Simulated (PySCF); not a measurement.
# Timings for GePH3F2: BP86, PBE0 and more

GePH3F2 (SMILES F[P](F)[GeH3]) has 7 atoms, and is taken here as neutral and with spin multiplicity 1. An NMR calculation at the PBE0/pcSseg-1 level (114 basis functions) took 8.6 s in PySCF, on 1 thread of an Intel Xeon 6975P-C (Granite Rapids). Every run below took under ten seconds.

Neighbour distances: Ge–P 2.36 Å, P–F 1.63 Å, Ge–H 1.50 Å. NMR calculations, computed with PySCF 2.14.0 (with in-house routines). Settings: density fitting. Each one ran with 1 thread of an Intel Xeon 6975P-C (Granite Rapids).

| Method | Basis | Mean H shielding (ppm) | HOMO–LUMO gap (eV) | Wall time | Notes |
| --- | --- | --- | --- | --- | --- |
| BP86 | pcSseg-1 (114 functions) | 27.87 | 4.24 | 9.0 s | also field gradients, a triplet excitation and fields on a grid |
| PBE0 | pcSseg-1 (114 functions) | 27.95 | 6.38 | 8.6 s | also field gradients and fields on a grid |
| X3LYP | aug-pcSseg-1 (162 functions) | 28.03 | 5.87 | 8.6 s |  |

No ratio to BP86/pcSseg-1 is drawn for PBE0/pcSseg-1 or X3LYP/aug-pcSseg-1, since the runs differ in settings.

Each time is the wall time of a single run on a shared host, where other jobs can slow it. The results hold for the settings shown, and need not be converged.
